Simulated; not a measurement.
# Timings for GeSiNH4Cl3: PBE, CCSD(T) and more

GeSiNH4Cl3 (SMILES [Cl][GeH2][NH][SiH](Cl)Cl) has 10 atoms, and is taken here as neutral and with spin multiplicity 1. A run at the CCSD(T)/def2-TZVPP level (303 basis functions) finished in 6.5 s, on one NVIDIA H100 GPU and 2 threads of an AMD EPYC 7R13 (Zen 3). Every run below took under ten seconds.

Neighbour distances include: Ge–Cl 2.16 Å, Ge–N 1.83 Å, Si–Cl 2.04 to 2.05 Å, Si–N 1.70 Å. Single points, computed with an electronic-structure code. Hardware for each run: one NVIDIA H100 GPU and 2 threads of an AMD EPYC 7R13 (Zen 3).

| Method | Basis | Energy (hartree) | Correlation energy (hartree) | HOMO–LUMO gap (eV) | Dipole (D) | Wall time | Notes |
| --- | --- | --- | --- | --- | --- | --- | --- |
| PBE-D4 | def2-TZVPP (303 functions) | −3803.43948 | – | 5.89 | 2.04 | 2.2 s | also forces |
| r²SCAN-D4 | def2-TZVPP (303 functions) | −3804.38042 | – | 6.56 | 2.12 | 2.6 s | also forces |
| PBE0-D4 | def2-TZVPP (303 functions) | −3803.64011 | – | 8.26 | – | 2.2 s |  |
| ωB97M-V | def2-TZVPP (303 functions) | −3804.30898 | – | 12.39 | 2.13 | 3.4 s | also forces |
| ωB97X-V | def2-TZVPP (303 functions) | −3804.07591 | – | 12.80 | – | 4.1 s |  |
| B2PLYP | def2-TZVPP (303 functions) | −3803.60997 | – | – | – | 2.4 s | 30 frozen orbitals |
| MP2 | def2-QZVPP (546 functions) | −3801.44734 | −1.49302 | – | – | 4.8 s | 30 frozen orbitals |
| CCSD(T) | def2-TZVPP (303 functions) | −3801.11997 | −1.25798 | – | – | 6.5 s | 30 frozen orbitals |

No ratio to PBE-D4/def2-TZVPP is drawn for the higher levels, because of different settings or a GPU on a shared host.

The CCSD(T)/def2-TZVPP run was launched with `dft run in.yaml --threads 2 --pin off --events-out ev --progress --plain --max-ram 22528MiB --backend cuda --devices 0, --max-vram 18GiB`.

Times are wall-clock times, each measured once on a host shared with other jobs, which makes it rough. Other jobs may have used the GPU too. The times of the program are those of a development build of December 2026. Unless noted, its times include a search for a lower state from other starts. Results belong to these settings; their convergence is not shown here.
